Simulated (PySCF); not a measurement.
C5H13As at 2 levels of theory: results, times and hardware

C5H13As (SMILES CC(C)[As](C)C) has 19 atoms, and is taken here as neutral and with spin multiplicity 1. An NMR calculation at the PBE0/pcSseg-1 level (191 basis functions) needed 1.8 min in PySCF, on 1 thread of an Intel Xeon at 2.5 GHz.

Neighbour distances: C–As 1.97 to 1.99 Å, C–C 1.52 Å, C–H 1.10 Å. NMR calculations, run with PySCF 2.14.0 (with in-house routines). Settings: pcSseg-1 (191 functions); density fitting. Each one ran with 1 thread of an Intel Xeon at 2.5 GHz.

Method   Mean C shielding (ppm)  Mean H shielding (ppm)  HOMO–LUMO gap (eV)  Wall time  Notes
PBE0     163.0                   30.33                   7.60                1.8 min    also field gradients and fields on a grid
ωB97X-D  163.9                   30.47                   11.13               91 s

No ratio is drawn from the two times, since the runs differ in settings.

Times are wall-clock times, each measured once on a shared host, where other jobs can slow it. Results belong to these settings; their convergence is not shown here.
